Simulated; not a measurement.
# NaMgH: results and run times by method

NaMgH has 3 atoms, and is taken here as neutral and with spin multiplicity 1. A run at the CCSD(T)/def2-QZVPP level (151 basis functions) finished in 13 s, on 1 thread of an Arm Neoverse V1. Every run below took under five minutes.

Neighbour distances: Na–Mg 3.21 Å, Mg–H 1.79 Å, Na–H 2.30 Å. Single points, run with an electronic-structure code. Settings: def2-QZVPP (151 functions). Each one ran with 1 thread of an Arm Neoverse V1.

| Method | Energy (hartree) | Correlation energy (hartree) | Wall time | Notes |
| --- | --- | --- | --- | --- |
| BLYP | −362.93690 | – | 29 s | unrestricted |
| PBE | −362.68811 | – | 25 s | unrestricted |
| B97M-V | −362.85462 | – | 75 s | unrestricted |
| r²SCAN | −362.87188 | – | 44 s | unrestricted |
| HF | −362.01913 | – | 12 s | unrestricted |
| B3LYP | −362.96842 | – | 29 s | unrestricted |
| PBE0 | −362.72082 | – | 23 s | unrestricted |
| ωB97M-V | −362.89052 | – | 53 s | unrestricted |
| B2PLYP | −362.69128 | – | 31 s | 10 frozen orbitals; unrestricted |
| CCSD(T) | −362.08047 | −0.07825 | 13 s | 10 frozen orbitals |

No ratio to PBE is drawn for the higher levels, because of different settings or searches for a lower state. ⟨S²⟩ of the unrestricted determinant reaches 0.87, against 0.00 for a pure spin state.

The CCSD(T) run was launched with `dft run in.yaml --threads 1 --pin off --events-out ev --progress --plain --max-ram 2393MiB`.

Times are wall-clock times, each measured once on a shared host, where other jobs can slow it. The program was a development build of December 2026, and later builds may differ in speed. Unless noted, its times include a search for a lower state from other starts. The results hold for the settings shown, and need not be converged.
